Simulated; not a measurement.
# C4H7FOS2: results and run times by method

C4H7FOS2 (SMILES C=C(OC)SSCF) has 15 atoms, and is taken here as neutral and with spin multiplicity 1. A run at the r²SCAN-D4/def2-SVP level (155 basis functions) finished in 1.9 s, on 4 threads of an Arm Neoverse V2. Every run below took under ten seconds.

Neighbour distances include: S–S 2.03 Å, C–S 1.79 to 1.83 Å, C–F 1.36 Å, C–O 1.35 to 1.41 Å. Single points, run with an electronic-structure code. Hardware for each run: 4 threads of an Arm Neoverse V2.
- r²SCAN-D4 (def2-SVP, 155 functions; no search from other starts): 1.9 s; energy −1127.31508 hartree
- HF (STO-3G, 55 functions): 0.18 s; energy −1111.88753 hartree

No cost ratio is given, since the runs differ in settings.

The r²SCAN-D4/def2-SVP run was launched with `dft run input.yaml --threads 4 --pin off --max-ram 7830MiB --events-out events.jsonl --progress --plain --runs-dir runs`.

Times are wall-clock times, each measured once on a shared host, where other jobs can slow it. The program was a development build of December 2026, and later builds may differ in speed. Unless noted, its times include a search for a lower state from other starts. The results hold for the settings shown, and need not be converged.
